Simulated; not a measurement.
# How long does CCSD(T) take for C4H3Br2N?

C4H3Br2N (SMILES Brc1c[nH]cc1Br) has 10 atoms, and is taken here as neutral and with spin multiplicity 1. A run at the CCSD(T)/def2-SVP level (149 basis functions) took 2.3 min, on 2 threads of an Intel Xeon at 2.5 GHz (Skylake/Cascade Lake).

Neighbour distances include: C–Br 1.88 Å, C–N 1.37 Å, C–C 1.38 to 1.43 Å, N–H 1.01 Å. Single points, run with an electronic-structure code. Each one ran with 2 threads of an Intel Xeon at 2.5 GHz (Skylake/Cascade Lake).
- MP2 (def2-TZVPP, 293 functions; 23 frozen orbitals): 41 s; energy −5353.93547 hartree, correlation energy −1.39045 hartree
- CCSD(T) (def2-SVP, 149 functions; 23 frozen orbitals): 2.3 min; energy −5352.89378 hartree, correlation energy −1.21040 hartree

No cost ratio is given, since the runs differ in settings.

Another geometry was used too. Neighbour distances include: C–Br 1.88 Å, C–N 1.36 Å, C–C 1.37 to 1.41 Å, N–H 1.01 Å. Single point, run with an electronic-structure code. Settings: def2-SVP (149 functions); no search from other starts. r²SCAN-D4 took 5.7 s on 2 threads of an Intel Xeon at 2.5 GHz (Skylake/Cascade Lake). Result: energy −5356.37085 hartree, HOMO–LUMO gap 4.82 eV.

The CCSD(T)/def2-SVP run was launched with `dft run input.yaml --threads 2 --pin off --max-ram 5220MiB --events-out events.jsonl --progress --plain --runs-dir runs`.

Each time is the wall time of a single run on a shared host, where other jobs can slow it. The times of the program are those of a development build of December 2026. Unless noted, its times include a search for a lower state from other starts. The results hold for the settings shown, and need not be converged.
